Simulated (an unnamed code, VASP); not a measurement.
# AlAsS3 at 2 levels of theory: results, times and hardware

The system is a crystal of composition AlAsS3. A relaxation of cell and atoms at the r²SCAN+rVV10 level (10 atoms, 4×4×4 k mesh) took 24 min in VASP, with 1 MPI rank on an AMD EPYC (Zen 5).

Starting cell: 10 atoms, space group Pm-3m, edges of 6.607 Å, angles of 60°, 20.39 Å³ per atom. Relaxation of cell and atoms, run with VASP 6.6.1. Settings: plane waves to 550 eV with PAW (Al, As, S); a 4×4×4 k mesh; no spin polarisation. r²SCAN+rVV10 took 24 min with 1 MPI rank on an AMD EPYC (Zen 5). Result: relaxed volume 20.72 Å³/atom, no gap.

The time of r²SCAN+rVV10 includes a first relaxation with PBE, which took 1.9 min.

Starting cell: 10 atoms, space group Fm-3m, edges of 7.038 Å, angles of 60°, 24.65 Å³ per atom. Relaxation of cell and atoms, computed with the unnamed code. Settings: plane waves to 420 eV with PAW; a 4×4×4 k mesh; no spin polarisation; PBEsol. Result: relaxed volume 20.39 Å³/atom, no gap.

Each step of the r²SCAN+rVV10 run was launched with `mpirun -np 1 vasp_std > vasp.out`.

Each time is the wall time of a single run on a shared host, where other jobs can slow it. The unnamed code was a development build of December 2026. Results belong to these settings; their convergence is not shown here.
